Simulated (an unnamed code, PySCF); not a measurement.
# What CCSD(T) cost for C3H3F3O2

C3H3F3O2 (SMILES CC(=O)OC(F)(F)F) has 11 atoms, and is taken here as neutral and with spin multiplicity 1. A run at the CCSD(T)/def2-SVP level (127 basis functions) took 85 s in the unnamed code, on 2 threads of an Arm Neoverse N1.

Neighbour distances: C–F 1.33 Å, C–O 1.18 to 1.41 Å, C–C 1.49 Å, C–H 1.09 Å. TDDFT calculations with polarisability, run with PySCF 2.14.0 (with in-house routines). Settings: density fitting. Each run used 1 thread of an Arm Neoverse V2.

| Method | Basis | Lowest singlet excitation (eV) | HOMO–LUMO gap (eV) | Notes |
| --- | --- | --- | --- | --- |
| PW91 | 6-31G* (118 functions) | 5.65 | 5.41 | 6 singlets and 2 triplets; Tamm–Dancoff |
| PBE0 | def2-SVPD (199 functions) | 5.84 | 8.27 | 6 singlets and 2 triplets; also fields on a grid |

Another geometry was used too. Neighbour distances: C–F 1.34 Å, C–O 1.20 to 1.41 Å, C–C 1.50 Å, C–H 1.10 to 1.11 Å. Single points, run with the unnamed code. Each run used 2 threads of an Arm Neoverse N1.

| Method | Basis | Energy (hartree) | Correlation energy (hartree) | Wall time | Notes |
| --- | --- | --- | --- | --- | --- |
| MP2 | def2-TZVPP (290 functions) | −565.34697 | −1.68280 | 20 s | 8 frozen orbitals |
| CCSD(T) | def2-SVP (127 functions) | −564.34841 | −1.37127 | 85 s | 8 frozen orbitals |

No cost ratio is given, since the runs differ in settings.

Neighbour distances: C–F 1.33 Å, C–O 1.18 to 1.41 Å, C–C 1.49 Å, C–H 1.09 Å. Single point, computed with the unnamed code. Settings: def2-SVP (127 functions); no search from other starts. r²SCAN-D4 took 4.8 s on 2 threads of an Arm Neoverse N1. Result: energy −565.43940 hartree.

The CCSD(T)/def2-SVP run was launched with `dft run input.yaml --threads 2 --pin off --max-ram 4350MiB --events-out events.jsonl --progress --plain --runs-dir runs`.

Times are wall-clock times, each measured once on a shared host, where other jobs can slow it. The unnamed code was a development build of December 2026, and later builds may differ in speed. Unless noted, its times include a search for a lower state from other starts. The results hold for the settings shown, and need not be converged.
